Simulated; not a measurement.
# Timings for Be6Te6: PBE and r²SCAN

The system is a slab of composition Be6Te6. A relaxation of the atoms at the r²SCAN level (12 atoms, 8×6×1 k mesh) finished in 3.5 min, on 4 threads of an Intel Xeon at 2.7 GHz. Every run below took under five minutes.

Starting cell: 12 atoms, edges of 4.000, 5.658 and 24.001 Å, angles of 90°. Relaxation of the atoms, computed with an electronic-structure code. Settings: plane waves to 500 eV with PAW (an earlier set); an 8×6×1 k mesh; no spin polarisation. r²SCAN took 3.5 min on 4 threads of an Intel Xeon at 2.7 GHz. Result: gap 2.14 eV.

Another structure of this composition, at the start: 12 atoms, edges of 3.974, 5.620 and 23.935 Å, angles of 90°. Relaxation of the atoms, computed with an electronic-structure code. Further output: fields on a grid. Settings: plane waves to 420 eV with PAW (an earlier set); an 8×6×1 k mesh; no spin polarisation. PBE took 3.2 min on 4 threads of an Intel Xeon at 2.5 GHz (Skylake/Cascade Lake). Result: gap 1.68 eV.

The r²SCAN run was launched with `dft run input.yaml --threads 4 --pin off --max-ram 12288MiB --backend cpu --events-out ev --progress --plain --runs-dir out`.

Each time is the wall time of a single run on a shared host, where other jobs can slow it. The times of the program are those of a development build of December 2026. Gaps lie between the cell's highest filled and lowest empty level on the k mesh. The results hold for the settings shown, and need not be converged.
